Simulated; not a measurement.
The cost of calculations on GaH4SO

GaH4SO has 7 atoms, and is taken here with a charge of +1 and with spin multiplicity 1. A run at the CCSD(T)/def2-TZVPP level (177 basis functions) took 60 s, on 2 threads of an Arm Neoverse V1. Every run below took under five minutes.

Neighbour distances include: Ga–S 2.14 Å, Ga–O 2.00 Å, Ga–H 1.53 Å, S–H 1.35 Å. Single points, computed with an electronic-structure code. Settings: def2-TZVPP (177 functions). Each one ran with 2 threads of an Arm Neoverse V1.

Method     Energy (hartree)  Correlation energy (hartree)  HOMO–LUMO gap (eV)  Wall time  Notes
PBE-D4     −2399.96996       –                             –                   2.2 s
r²SCAN-D4  −2400.43935       –                             –                   5.5 s
B3LYP-D4   −2400.59131       –                             –                   3.9 s
PBE0-D4    −2400.04371       –                             6.63                4.3 s
ωB97M-V    −2400.35694       –                             –                   13 s
CCSD(T)    −2398.52786       −0.68920                      –                   60 s       15 frozen orbitals

On like hardware and at like settings, r²SCAN-D4 took about 2.6 times as long as PBE-D4, ωB97M-V about 5.8 times and CCSD(T) about 28 times.

The CCSD(T) run was launched with:
    dft run in.yaml --threads 2 --pin off --events-out ev --progress --plain --max-ram 4352MiB

Each time is the wall time of a single run on a host shared with other jobs, which makes it rough. The times of the program are those of a development build of December 2026. Unless noted, its times include a search for a lower state from other starts. The results hold for the settings shown, and need not be converged.
